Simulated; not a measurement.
# The cost of calculations on In31AlO47

The system is a supercell of composition In31AlO47 with a charge of +2 per cell. A run at the HSE06 level (79 atoms, 1×1×1 k mesh) needed 17 s, on one NVIDIA H100 GPU and 4 threads of an AMD EPYC 7R13 (Zen 3).

Cell: 79 atoms, edges of 10.289 Å, angles of 90°, 13.79 Å³ per atom. Single points with forces, run with an electronic-structure code. Settings: no spin polarisation. Each run used one NVIDIA H100 GPU and 4 threads of an AMD EPYC 7R13 (Zen 3).

| Method | Basis | k mesh | Gap (eV) | Largest force (eV/Å) | Wall time |
| --- | --- | --- | --- | --- | --- |
| PBE | PAW (an earlier set), 420 eV | 1×1×1 shifted | 1.65 | 0.062 | 3.0 s |
| r²SCAN | PAW (an earlier set), 500 eV | 1×1×1 | 1.11 | 0.193 | 3.4 s |
| HSE06 | PAW (an earlier set), 420 eV | 1×1×1 | 2.09 | 0.335 | 17 s |

No ratio to PBE is drawn for r²SCAN or HSE06, since the runs differ in settings.

Times are wall-clock times, each measured once on a shared host, where other jobs can slow it. Other jobs may have used the GPU too. The times of the program are those of a development build of December 2026. Gaps lie between the cell's highest filled and lowest empty level on the k mesh. Results belong to these settings; their convergence is not shown here.
